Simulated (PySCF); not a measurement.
C3H10AlAs: results and run times by method

C3H10AlAs (SMILES [H][As+]([H])([AlH3-])CC=C) has 15 atoms, and is taken here as neutral and with spin multiplicity 1. An NMR calculation at the PBE0/pcSseg-1 level (166 basis functions) finished in 21 s in PySCF, on 1 thread of an Arm Neoverse V2. Every run below took under a minute.

Neighbour distances include: Al–As 2.60 Å, C–As 1.98 Å, C–C 1.32 to 1.49 Å, As–H 1.49 to 1.50 Å. NMR calculations, computed with PySCF 2.14.0 (with in-house routines). Settings: density fitting. Hardware for each run: 1 thread of an Arm Neoverse V2.

Method  Basis                         Mean C shielding (ppm)  Mean H shielding (ppm)  HOMO–LUMO gap (eV)  Wall time  Notes
BP86    aug-pcSseg-1 (251 functions)  79.8                    27.20                   4.44                48 s
PBE0    pcSseg-1 (166 functions)      85.3                    27.35                   6.38                21 s       also field gradients

No ratio is drawn from the two times, since the runs differ in settings.

Each time is the wall time of a single run on a shared host, where other jobs can slow it. The results hold for the settings shown, and need not be converged.
